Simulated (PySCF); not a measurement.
# C6H13Al at 3 levels of theory: results, times and hardware

C6H13Al (SMILES CC[CH]1CC[CH2][AlH]1) has 20 atoms, and is taken here as neutral and with spin multiplicity 1. An NMR calculation at the PBE0/pcSseg-1 level (191 basis functions) took 23 s in PySCF, on 1 thread of an Arm Neoverse V2. Every run below took under a minute.

Neighbour distances: Al–C 2.00 to 2.02 Å, C–C 1.52 to 1.55 Å, Al–H 1.54 Å, C–H 1.09 to 1.10 Å. NMR calculations with field gradients, run with PySCF 2.14.0 (with in-house routines). Settings: density fitting.

| Method | Basis | Mean C shielding (ppm) | Mean H shielding (ppm) | HOMO–LUMO gap (eV) | Wall time | Hardware | Notes |
| --- | --- | --- | --- | --- | --- | --- | --- |
| KT2 | pcSseg-1 (191 functions) | 153.7 | 29.69 | 3.74 | 52 s | 1 thread, Arm Neoverse V1 | also a triplet excitation |
| BHandHLYP | 6-311G** (212 functions) | 161.3 | 30.55 | 7.57 | 36 s | 1 thread, Arm Neoverse V1 |  |
| PBE0 | pcSseg-1 (191 functions) | 157.5 | 29.95 | 5.74 | 23 s | 1 thread, Arm Neoverse V2 |  |

No ratio to KT2/pcSseg-1 is drawn for BHandHLYP/6-311G** or PBE0/pcSseg-1, since the runs differ in hardware or settings.

Times are wall-clock times, each measured once on a shared host, where other jobs can slow it. The results hold for the settings shown, and need not be converged.
